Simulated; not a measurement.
How long does PBE-QIDH take for C2H2GeN2?

C2H2GeN2 has 7 atoms, and is taken here with a charge of +1 and with spin multiplicity 2. A run at the PBE-QIDH/def2-TZVP level (184 basis functions) needed 15 s, on 2 threads of an Arm Neoverse V2, building on an earlier run.

Neighbour distances: Ge–C 1.92 Å, C–N 1.16 Å, Ge–H 1.52 Å. Single points, run with an electronic-structure code. Settings: def2-TZVP (184 functions); unrestricted; no search from other starts; started from an earlier run. Hardware for each run: 2 threads of an Arm Neoverse V2.

Method        Energy (hartree)  Wall time  Notes
LDA           −2258.75433       5.5 s
PBE-D4        −2262.98914       11 s
B97M-V        −2263.11474       36 s
r²SCAN-D4     −2263.40076       20 s
CAM-B3LYP-D4  −2263.52853       16 s
PBE0-D4       −2263.02144       14 s
ωB97M-V       −2263.32399       51 s
PBE-QIDH      −2262.63006       15 s       13 frozen orbitals

No ratio to PBE-D4 is drawn for the higher levels, because of a start from an earlier run.

The PBE-QIDH run was launched with:
    dft run in.yaml --threads 2 --pin off --events-out ev --progress --plain --max-ram 4352MiB

Times are wall-clock times, each measured once on a shared host, where other jobs can slow it. The times of the program are those of a development build of December 2026. The results hold for the settings shown, and need not be converged.
